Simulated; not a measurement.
# C3H3KO: results and run times by method

C3H3KO has 8 atoms, and is taken here as neutral and with spin multiplicity 1. A run at the r²SCAN-D4/def2-SVP level (95 basis functions) took 3.6 s, on 2 threads of an Intel Xeon at 2.5 GHz (Skylake/Cascade Lake). Every run below took under ten seconds.

Neighbour distances include: K–O 2.39 Å, K–C 2.58 to 2.67 Å, C–O 1.41 to 1.43 Å, C–C 1.29 to 1.45 Å. Single points, computed with an electronic-structure code. Hardware for each run: 2 threads of an Intel Xeon at 2.5 GHz (Skylake/Cascade Lake).
- r²SCAN-D4 (def2-SVP, 95 functions; no search from other starts): 3.6 s; energy −790.80980 hartree, HOMO–LUMO gap 2.78 eV
- HF (STO-3G, 36 functions): 0.51 s; energy −780.75166 hartree

No ratio is drawn from the two times, since the runs differ in settings.

The r²SCAN-D4/def2-SVP run was launched with `dft run input.yaml --threads 2 --pin off --max-ram 4350MiB --events-out events.jsonl --progress --plain --runs-dir runs`.

Each time is the wall time of a single run on a shared host, where other jobs can slow it. The times of the program are those of a development build of December 2026. Unless noted, its times include a search for a lower state from other starts. Results belong to these settings; their convergence is not shown here.
